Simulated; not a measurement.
# ZnBNHSe at 2 levels of theory: results, times and hardware

ZnBNHSe has 5 atoms, and is taken here with a charge of +1 and with spin multiplicity 1. A run at the r²SCAN-D4/def2-SVP level (96 basis functions) needed 1.4 s, on 2 threads of an Intel Xeon at 2.7 GHz.

Neighbour distances: Zn–Se 2.35 Å, N–Se 1.73 Å, B–N 1.27 Å, B–H 1.14 Å. Single points, run with an electronic-structure code. Hardware for each run: 2 threads of an Intel Xeon at 2.7 GHz.
- r²SCAN-D4 (def2-SVP, 96 functions; no search from other starts): 1.4 s; energy −4260.17302 hartree
- HF (STO-3G, 47 functions): 3.6 s; energy −4209.37942 hartree

No cost ratio is given, since the runs differ in settings.

The r²SCAN-D4/def2-SVP run was launched with `dft run input.yaml --threads 2 --pin off --max-ram 4350MiB --events-out events.jsonl --progress --plain --runs-dir runs`.

Times are wall-clock times, each measured once on a shared host, where other jobs can slow it. The times of the program are those of a development build of December 2026. Unless noted, its times include a search for a lower state from other starts. Results belong to these settings; their convergence is not shown here.
